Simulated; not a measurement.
WF5: results and run times by method

The system is a crystal of composition WF5. A run at the r²SCAN level (6 atoms, 10×10×10 k mesh) finished in 1.7 min, on 1 thread of an Intel Xeon Platinum 8488C (Sapphire Rapids).

Cell: 6 atoms, space group I4/m, edges of 5.560 Å, angles of 97.5°, 97.5° and 137.7°, 17.96 Å³ per atom. Single points with forces, stress and populations, run with an electronic-structure code. Settings: a 10×10×10 k mesh; spin-polarised. Each one ran with 1 thread of an Intel Xeon Platinum 8488C (Sapphire Rapids).

Method  Basis        Gap (eV)  Pressure (GPa)  Largest force (eV/Å)  Net moment (μB)  Wall time  Notes
PBE     PAW, 420 eV  none      0.0             0.000                 1.00             2.7 min    also bands on a path, DOS, Bader charges and fields on a grid
r²SCAN  PAW, 500 eV  none      −3.2            0.506                 1.00             1.7 min

No cost ratio is given, since the runs differ in settings.

The r²SCAN run was launched with:
    dft run input.yaml --threads 1 --pin off --max-ram 2560MiB --backend cpu --events-out ev --progress --plain --runs-dir out

Times are wall-clock times, each measured once on a host shared with other jobs, which makes it rough. The program was a development build of December 2026, and later builds may differ in speed. With spin, its times can include a search for a lower state. Some runs may not have reached the lowest state. The results hold for the settings shown, and need not be converged.
